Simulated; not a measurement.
How long does r²SCAN take for MgBeNHS?

MgBeNHS (SMILES [Be]1[N]2[MgH-][S+]12) has 5 atoms, and is taken here as neutral and with spin multiplicity 1. A run at the r²SCAN-D4/def2-SVP level (64 basis functions) finished in 2.0 s, on 2 threads of an Intel Xeon at 2.5 GHz (Skylake/Cascade Lake). Every run below took under ten seconds.

Neighbour distances include: Mg–S 2.38 Å, N–S 1.93 Å, Be–S 1.96 Å, Mg–N 1.92 Å. Single points, computed with an electronic-structure code. Each one ran with 2 threads of an Intel Xeon at 2.5 GHz (Skylake/Cascade Lake).

Method     Basis                    Energy (hartree)  HOMO–LUMO gap (eV)  Wall time  Notes
r²SCAN-D4  def2-SVP (64 functions)  −667.95871        0.30                2.0 s      no search from other starts
HF         STO-3G (29 functions)    −659.01406        –                   0.57 s

No ratio is drawn from the two times, since the runs differ in settings.

The r²SCAN-D4/def2-SVP run was launched with:
    dft run input.yaml --threads 2 --pin off --max-ram 4350MiB --events-out events.jsonl --progress --plain --runs-dir runs

Times are wall-clock times, each measured once on a shared host, where other jobs can slow it. The times of the program are those of a development build of December 2026. Unless noted, its times include a search for a lower state from other starts. The results hold for the settings shown, and need not be converged.
